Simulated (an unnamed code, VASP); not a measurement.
# K2PbO2: results and run times by method

The system is a crystal of composition K2PbO2. A relaxation of cell and atoms at the r²SCAN+rVV10 level (5 atoms, 8×8×8 k mesh) needed 43 min in VASP, with 1 MPI rank on an Intel Xeon (Emerald Rapids).

Starting cell: 5 atoms, space group I4/mmm, edges of 5.458 Å, angles of 128.6°, 128.6° and 75.7°, 19.33 Å³ per atom. Relaxation of cell and atoms, computed with VASP 6.6.1. Settings: plane waves to 660 eV with PAW (K_sv, O, Pb_d); an 8×8×8 k mesh; no spin polarisation. r²SCAN+rVV10 took 43 min with 1 MPI rank on an Intel Xeon (Emerald Rapids). Result: relaxed volume 19.47 Å³/atom, gap 0.76 eV.

The time of r²SCAN+rVV10 includes a first relaxation with PBE, which took 11 min.

Starting cell: 5 atoms, space group I4/mmm, edges of 7.405 Å, angles of 146.3°, 146.3° and 48.4°, 24.88 Å³ per atom. Relaxation of cell and atoms, run with the unnamed code. Settings: plane waves to 420 eV with PAW; an 8×8×8 k mesh; no spin polarisation. PBEsol result: relaxed volume 19.33 Å³/atom, gap 0.56 eV.

Each step of the r²SCAN+rVV10 run was launched with `mpirun -np 1 vasp_std > vasp.out`.

Each time is the wall time of a single run on a host shared with other jobs, which makes it rough. The unnamed code was a development build of December 2026. Gaps are read on the k mesh, which can miss the band edges. Results belong to these settings; their convergence is not shown here.
